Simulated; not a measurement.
# C4H6O2S2 at 2 levels of theory: results, times and hardware

C4H6O2S2 (SMILES CSC1C(=O)CS1=O) has 14 atoms, and is taken here as neutral and with spin multiplicity 1. A run at the r²SCAN-D4/def2-SVP level (150 basis functions) needed 2.8 s, on 4 threads of an Arm Neoverse V1. Every run below took under ten seconds.

Neighbour distances include: S–O 1.45 Å, C–S 1.78 to 1.93 Å, C–O 1.20 Å, C–C 1.50 to 1.51 Å. Single points, computed with an electronic-structure code. Hardware for each run: 4 threads of an Arm Neoverse V1.
- r²SCAN-D4 (def2-SVP, 150 functions; no search from other starts): 2.8 s; energy −1102.09519 hartree
- HF (STO-3G, 54 functions): 0.28 s; energy −1086.95185 hartree

No cost ratio is given, since the runs differ in settings.

The r²SCAN-D4/def2-SVP run was launched with `dft run input.yaml --threads 4 --pin off --max-ram 7830MiB --events-out events.jsonl --progress --plain --runs-dir runs`.

Times are wall-clock times, each measured once on a shared host, where other jobs can slow it. The times of the program are those of a development build of December 2026. Unless noted, its times include a search for a lower state from other starts. Results belong to these settings; their convergence is not shown here.
